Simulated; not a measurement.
# Timings for C3H5BO3S: r²SCAN, CCSD(T) and more

C3H5BO3S (SMILES O=C1OC2[BH2-][SH+]C2O1) has 13 atoms, and is taken here as neutral and with spin multiplicity 1. A run at the CCSD(T)/def2-SVP level (141 basis functions) needed 2.0 min, on 2 threads of an AMD EPYC (Zen 3). Every run below took under five minutes.

Neighbour distances include: C–S 1.91 Å, B–S 2.28 Å, C–O 1.19 to 1.45 Å, C–C 1.52 Å. Single points, computed with an electronic-structure code. Each one ran with 2 threads of an AMD EPYC (Zen 3).

| Method | Basis | Energy (hartree) | Correlation energy (hartree) | Wall time | Notes |
| --- | --- | --- | --- | --- | --- |
| MP2 | def2-TZVPP (329 functions) | −764.90693 | −1.45213 | 38 s | 12 frozen orbitals |
| CCSD(T) | def2-SVP (141 functions) | −764.12988 | −1.24606 | 2.0 min | 12 frozen orbitals |

No cost ratio is given, since the runs differ in settings.

Another geometry was used too. Neighbour distances include: C–S 1.90 Å, B–S 2.09 Å, C–O 1.18 to 1.43 Å, C–C 1.53 Å. Single point, run with an electronic-structure code. Settings: def2-SVP (141 functions); no search from other starts. r²SCAN-D4 took 6.9 s on 2 threads of an AMD EPYC (Zen 3). Result: energy −765.40451 hartree, HOMO–LUMO gap 5.24 eV.

The CCSD(T)/def2-SVP run was launched with `dft run input.yaml --threads 2 --pin off --max-ram 5220MiB --events-out events.jsonl --progress --plain --runs-dir runs`.

Times are wall-clock times, each measured once on a host shared with other jobs, which makes it rough. The times of the program are those of a development build of December 2026. Unless noted, its times include a search for a lower state from other starts. Results belong to these settings; their convergence is not shown here.
